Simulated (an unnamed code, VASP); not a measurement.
# SnTe: results and run times by method

The system is a slab of composition SnTe. A run at the HSE06 level (2 atoms, 6×6×1 k mesh) needed 50 s in the unnamed code, on one NVIDIA H100 GPU and 2 threads of an AMD EPYC 7R13 (Zen 3).

Cell: 2 atoms, edges of 4.155, 4.155 and 27.159 Å, angles of 90°, 90° and 120°. Single points with forces, stress and bands on a path, run with the unnamed code. Settings: no spin polarisation.

| Method | Basis | k mesh | Gap (eV) | Largest force (eV/Å) | Wall time | Hardware |
| --- | --- | --- | --- | --- | --- | --- |
| PBE | PAW, 420 eV | 12×12×1 | 1.93 | 0.224 | 10 s | 2 threads, AMD EPYC 7R13 (Zen 3) |
| r²SCAN | PAW, 500 eV | 12×12×1 | 2.26 | 0.007 | 17 s | 2 threads, AMD EPYC 7R13 (Zen 3) |
| HSE06 | PAW, 420 eV | 6×6×1 | 2.53 | 0.073 | 50 s | 1 × NVIDIA H100 + 2 threads, AMD EPYC 7R13 (Zen 3) |
| PBE0 | PAW, 420 eV | 6×6×1 | 3.17 | 0.085 | 50 s | 1 × NVIDIA H100 + 2 threads, AMD EPYC 7R13 (Zen 3) |

No ratio to PBE is drawn for r²SCAN, HSE06 or PBE0, since the runs differ in hardware or settings.

Another structure of this composition, at the start: 2 atoms, edges of 4.195, 4.195 and 24.600 Å, angles of 90°, 90° and 120°. Relaxations of the atoms and part of the cell, computed with the unnamed code. Settings: a 6×6×1 k mesh; no spin polarisation. Hardware for each run: one NVIDIA H100 GPU and 2 threads of an AMD EPYC 7R13 (Zen 3).

| Method | Basis | Gap (eV) | Wall time |
| --- | --- | --- | --- |
| LDA | PAW, 420 eV | 1.66 | 16 s |
| r²SCAN | PAW, 500 eV | 2.26 | 10 s |

No ratio is drawn from the two times, since the runs differ in settings.

Cell: 2 atoms, edges of 4.155, 4.155 and 27.159 Å, angles of 90°, 90° and 120°. Single points with forces and stress, run with VASP 6.6.1. Settings: no spin polarisation.

| Method | Basis | k mesh | Gap (eV) | Largest force (eV/Å) |
| --- | --- | --- | --- | --- |
| PBE | PAW (Sn_d, Te), 400 eV | 12×12×1 | 1.93 | 0.257 |
| r²SCAN | PAW (Sn_d, Te), 440 eV | 6×6×1 | 2.26 | 0.036 |
| HSE06 | PAW (Sn_d, Te), 400 eV | 6×6×1 | 2.53 | 0.066 |

The starting cell is the same as just above. Relaxation of the atoms and part of the cell, run with the unnamed code. Settings: plane waves to 420 eV with PAW; a 6×6×1 k mesh; no spin polarisation. HSE06 took 2.1 min on one NVIDIA H100 GPU and 2 threads of an AMD EPYC 7R13 (Zen 3). Result: gap 2.55 eV.

Each step of the HSE06 (VASP) run was launched with `mpirun -np 1 vasp_std > vasp.out`.

Times are wall-clock times, each measured once on a host shared with other jobs, which makes it rough. Other jobs may have used the GPU too. The times of the unnamed code are those of a development build of December 2026. Gaps lie between the cell's highest filled and lowest empty level on the k mesh. Results belong to these settings; their convergence is not shown here.
